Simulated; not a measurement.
# How long does HSE06 take for Si48O95?

The system is a supercell of composition Si48O95 with a charge of −1 per cell. A run at the HSE06 level (143 atoms, 1×1×1 k mesh) finished in 81 s, on one NVIDIA H100 GPU and 4 threads of an AMD EPYC 7R13 (Zen 3), building on an earlier run. Every run below took under five minutes.

Cell: 143 atoms, edges of 11.362, 14.372 and 14.189 Å, angles of 90°, 90° and 108.4°, 15.37 Å³ per atom. Single points with forces, computed with an electronic-structure code. Settings: a 1×1×1 k mesh; spin-polarised; total moment held. Each one ran with one NVIDIA H100 GPU and 4 threads of an AMD EPYC 7R13 (Zen 3).
- PBE (plane waves to 420 eV with PAW (an earlier set); started from an earlier run): 3.2 s; no gap, largest force 0.043 eV/Å, net moment 1.00 μB
- r²SCAN (plane waves to 500 eV with PAW (an earlier set)): 4.6 s; gap 0.04 eV, largest force 0.377 eV/Å, net moment 1.00 μB
- HSE06 (plane waves to 420 eV with PAW (an earlier set); started from an earlier run; also populations, field gradients and analysis of states): 81 s; gap 0.09 eV, largest force 0.498 eV/Å, net moment 1.00 μB

No ratio to PBE is drawn for r²SCAN or HSE06, since the runs differ in settings. At one k point in this cell, the results of HSE06 may be off.

Times are wall-clock times, each measured once on a host shared with other jobs, which makes it rough. Other jobs may have used the GPU too. The times of the program are those of a development build of December 2026. With spin, its times can include a search for a lower state. Gaps lie between the cell's highest filled and lowest empty level on the k mesh. The 1×1×1 mesh is coarse, and a denser one would cost more. Results belong to these settings; their convergence is not shown here.
